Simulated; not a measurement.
Timings for CaHCl: PBE and r²SCAN

The system is a crystal of composition CaHCl. A run at the r²SCAN level (6 atoms, 6×6×6 k mesh) finished in 26 s, on 1 thread of an Arm Neoverse V2. Every run below took under five minutes.

Cell: 6 atoms, space group C2/m, edges of 7.430, 7.430 and 6.868 Å, angles of 137.5°, 137.5° and 30.7°, 20.79 Å³ per atom. Single points with forces and stress, run with an electronic-structure code. Settings: a 6×6×6 k mesh; no spin polarisation. Each one ran with 1 thread of an Arm Neoverse V2.

Method  Basis        Gap (eV)  Pressure (GPa)  Largest force (eV/Å)  Wall time  Notes
PBE     PAW, 420 eV  4.13      0.0             0.008                 71 s       also bands on a path, DOS, Bader charges, populations and fields on a grid
r²SCAN  PAW, 500 eV  4.59      −0.7            0.030                 26 s

No cost ratio is given, since the runs differ in settings.

The r²SCAN run was launched with:
    dft run input.yaml --threads 1 --pin off --max-ram 2560MiB --backend cpu --events-out ev --progress --plain --runs-dir out

Times are wall-clock times, each measured once on a shared host, where other jobs can slow it. The times of the program are those of a development build of December 2026. Gaps are read on the k mesh, which can miss the band edges. Results belong to these settings; their convergence is not shown here.
